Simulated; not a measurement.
# CuZn2Sb2 at 2 levels of theory: results, times and hardware

The system is a crystal of composition CuZn2Sb2. A relaxation of cell and atoms at the r²SCAN level (5 atoms, 6×6×4 k mesh) finished in 2.7 min, on 1 thread of an Arm Neoverse V1. Every run below took under five minutes.

Starting cell: 5 atoms, space group P-3m1, edges of 4.235, 4.235 and 7.270 Å, angles of 90°, 90° and 120°, 22.59 Å³ per atom. Relaxation of cell and atoms, computed with an electronic-structure code. Settings: plane waves to 500 eV with PAW; a 6×6×4 k mesh; no spin polarisation. r²SCAN took 2.7 min on 1 thread of an Arm Neoverse V1. Result: relaxed volume 20.65 Å³/atom, no gap.

Starting cell: 5 atoms, space group P-3m1, edges of 4.055, 4.055 and 7.040 Å, angles of 90°, 90° and 120°, 20.06 Å³ per atom. Relaxation of cell and atoms, computed with an electronic-structure code. Settings: plane waves to 420 eV with PAW; a 12×12×6 k mesh; no spin polarisation. PBEsol took 45 s on 1 thread of an AMD EPYC 9R45 (Zen 5). Result: relaxed volume 19.98 Å³/atom, no gap.

The r²SCAN run was launched with `dft run input.yaml --threads 1 --pin off --max-ram 2560MiB --backend cpu --events-out ev --progress --plain --runs-dir out`.

Each time is the wall time of a single run on a shared host, where other jobs can slow it. The program was a development build of December 2026, and later builds may differ in speed. Results belong to these settings; their convergence is not shown here.
